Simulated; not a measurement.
# The cost of calculations on C4H7BS

C4H7BS (SMILES BC(C=C)=CS) has 13 atoms, and is taken here as neutral and with spin multiplicity 1. A run at the r²SCAN-D4/def2-SVP level (123 basis functions) needed 6.0 s, on 2 threads of an AMD EPYC (Zen 3). Every run below took under ten seconds.

Neighbour distances include: C–S 1.73 Å, C–C 1.33 to 1.47 Å, B–C 1.54 Å, S–H 1.33 Å. Single points, computed with an electronic-structure code. Each one ran with 2 threads of an AMD EPYC (Zen 3).

| Method | Basis | Energy (hartree) | HOMO–LUMO gap (eV) | Wall time | Notes |
| --- | --- | --- | --- | --- | --- |
| r²SCAN-D4 | def2-SVP (123 functions) | −579.21285 | 2.73 | 6.0 s | no search from other starts |
| HF | STO-3G (41 functions) | −571.14775 | – | 0.94 s |  |

No ratio is drawn from the two times, since the runs differ in settings.

The r²SCAN-D4/def2-SVP run was launched with `dft run input.yaml --threads 2 --pin off --max-ram 5220MiB --events-out events.jsonl --progress --plain --runs-dir runs`.

Times are wall-clock times, each measured once on a host shared with other jobs, which makes it rough. The program was a development build of December 2026, and later builds may differ in speed. Unless noted, its times include a search for a lower state from other starts. The results hold for the settings shown, and need not be converged.
